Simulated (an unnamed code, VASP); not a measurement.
# CaSnTe3: results and run times by method

The system is a crystal of composition CaSnTe3. A relaxation of cell and atoms at the r²SCAN+rVV10 level (10 atoms, 4×4×4 k mesh) needed 2.6 min in the unnamed code, on 4 threads of an Arm Neoverse V1.

Starting cell: 10 atoms, space group R-3, edges of 8.119 Å, angles of 55.7°, 34.08 Å³ per atom. Relaxation of cell and atoms, computed with the unnamed code. Settings: plane waves to 500 eV with PAW; a 4×4×4 k mesh; no spin polarisation. r²SCAN+rVV10 took 2.6 min on 4 threads of an Arm Neoverse V1. Result: relaxed volume 34.59 Å³/atom, gap 0.47 eV.

The cell is the same as at the start above. Single point with forces and stress, computed with VASP 6.6.1. Settings: plane waves to 500 eV with PAW (Ca_sv, Sn_d, Te); a 4×4×4 k mesh; no spin polarisation; PBEsol. Result: gap 0.10 eV, pressure 0.1 GPa.

The r²SCAN+rVV10 run was launched with `dft run input.yaml --threads 4 --pin off --max-ram 4608MiB --backend cpu --events-out ev --progress --plain --runs-dir out`.

Each time is the wall time of a single run on a shared host, where other jobs can slow it. The unnamed code was a development build of December 2026, and later builds may differ in speed. Gaps are read on the k mesh, which can miss the band edges. Results belong to these settings; their convergence is not shown here.
